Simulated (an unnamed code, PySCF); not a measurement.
The cost of calculations on C4H9Al

C4H9Al (SMILES [AlH2][CH]1CCC1) has 14 atoms, and is taken here as neutral and with spin multiplicity 1. An NMR calculation at the PBE0/pcSseg-1 level (137 basis functions) finished in 17 s in PySCF, on 1 thread of an Intel Xeon Platinum 8259CL (Cascade Lake).

Neighbour distances: Al–C 2.00 Å, C–C 1.53 to 1.55 Å, Al–H 1.55 Å, C–H 1.09 to 1.10 Å. NMR calculations, run with PySCF 2.14.0 (with in-house routines). Settings: pcSseg-1 (137 functions); density fitting. Each run used 1 thread of an Intel Xeon Platinum 8259CL (Cascade Lake).

Method  Mean C shielding (ppm)  Mean H shielding (ppm)  HOMO–LUMO gap (eV)  Wall time  Notes
revPBE  153.8                   28.75                   4.18                14 s       continuum solvent, dichloromethane
PBE0    159.4                   28.75                   5.91                17 s       also field gradients

No cost ratio is given, since the runs differ in settings.

Neighbour distances: Al–C 2.00 Å, C–C 1.53 to 1.55 Å, Al–H 1.55 Å, C–H 1.09 to 1.10 Å. Single point, run with the unnamed code. Settings: def2-SVP (119 functions); no search from other starts; r²SCAN-D4. Result: energy −399.88461 hartree.

The r²SCAN-D4/def2-SVP run was launched with:
    dft run input.yaml --threads 2 --pin off --max-ram 4350MiB --events-out events.jsonl --progress --plain --runs-dir runs

Times are wall-clock times, each measured once on a shared host, where other jobs can slow it. The unnamed code was a development build of December 2026. Results belong to these settings; their convergence is not shown here.
